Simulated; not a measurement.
# The cost of calculations on AlBSiH6

AlBSiH6 (SMILES [BH2][AlH][SiH3]) has 9 atoms, and is taken here as neutral and with spin multiplicity 1. A run at the CCSD(T)/def2-TZVPP level (199 basis functions) took 21 s, on 2 threads of an AMD EPYC 9B14. Every run below took under a minute.

Neighbour distances include: Al–Si 2.47 Å, Al–B 2.11 Å, Si–H 1.49 Å, Al–H 1.59 Å. Single points, computed with an electronic-structure code. Hardware for each run: 2 threads of an AMD EPYC 9B14.

| Method | Basis | Energy (hartree) | Correlation energy (hartree) | HOMO–LUMO gap (eV) | Dipole (D) | Wall time | Notes |
| --- | --- | --- | --- | --- | --- | --- | --- |
| LDA | def2-TZVPP (199 functions) | −557.75930 | – | 2.57 | – | 0.95 s |  |
| BLYP-D4 | def2-TZVPP (199 functions) | −560.31688 | – | 2.80 | – | 1.6 s |  |
| B97M-V | def2-TZVPP (199 functions) | −560.21154 | – | 3.18 | – | 6.0 s |  |
| r²SCAN-D4 | def2-TZVPP (199 functions) | −560.25190 | – | 3.30 | 0.53 | 2.9 s | also forces |
| CAM-B3LYP-D4 | def2-TZVPP (199 functions) | −560.32265 | – | 7.15 | – | 2.5 s |  |
| HSE06-D4 | def2-TZVPP (199 functions) | −560.03771 | – | 4.01 | – | 2.1 s |  |
| PBE0-D4 | def2-TZVPP (199 functions) | −560.05352 | – | 4.78 | – | 1.9 s |  |
| B2PLYP | def2-TZVPP (199 functions) | −560.05596 | – | – | – | 3.5 s | 11 frozen orbitals |
| MP2 | def2-QZVPP (377 functions) | −559.33681 | −0.32652 | – | – | 11 s | 11 frozen orbitals |
| RPA@PBE | def2-TZVPP (199 functions) | −559.59782 | −0.64706 | – | – | 3.0 s | 11 frozen orbitals |
| CCSD(T) | def2-TZVPP (199 functions) | −559.36852 | −0.37544 | – | – | 21 s | 11 frozen orbitals |

On like hardware and at like settings, B2PLYP/def2-TZVPP took about 2.2 times as long as BLYP-D4/def2-TZVPP, RPA@PBE/def2-TZVPP about 1.8 times and CCSD(T)/def2-TZVPP about 13 times. No ratio to BLYP-D4/def2-TZVPP is drawn for r²SCAN-D4/def2-TZVPP or MP2/def2-QZVPP, since the runs differ in settings.

The CCSD(T)/def2-TZVPP run was launched with `dft run in.yaml --threads 2 --pin off --events-out ev --progress --plain --max-ram 4352MiB`.

Each time is the wall time of a single run on a shared host, where other jobs can slow it. The times of the program are those of a development build of December 2026. Unless noted, its times include a search for a lower state from other starts. Results belong to these settings; their convergence is not shown here.
